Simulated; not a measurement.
GaAs2 at 3 levels of theory: results, times and hardware

GaAs2 has 3 atoms, and is taken here with a charge of +1 and with spin multiplicity 1. A run at the PBE0-D4/def2-TZVP level (144 basis functions) finished in 2.4 s, on 4 threads of an Arm Neoverse V1, building on an earlier run.

Neighbour distances: As–As 2.18 Å, Ga–As 2.72 Å. Single points, computed with an electronic-structure code. Settings: def2-TZVP (144 functions); no search from other starts; started from an earlier run. Hardware for each run: 4 threads of an Arm Neoverse V1.

Method     Energy (hartree)  HOMO–LUMO gap (eV)  Wall time
PBE-D4     −6395.40896       0.99                1.4 s
r²SCAN-D4  −6396.31781       1.16                3.2 s
PBE0-D4    −6395.55834       2.43                2.4 s

No ratio to PBE-D4 is drawn for r²SCAN-D4 or PBE0-D4, because of a start from an earlier run.

The PBE0-D4 run was launched with:
    dft run in.yaml --threads 4 --pin off --events-out ev --progress --plain --max-ram 3916MiB

Times are wall-clock times, each measured once on a shared host, where other jobs can slow it. The program was a development build of December 2026, and later builds may differ in speed. The results hold for the settings shown, and need not be converged.
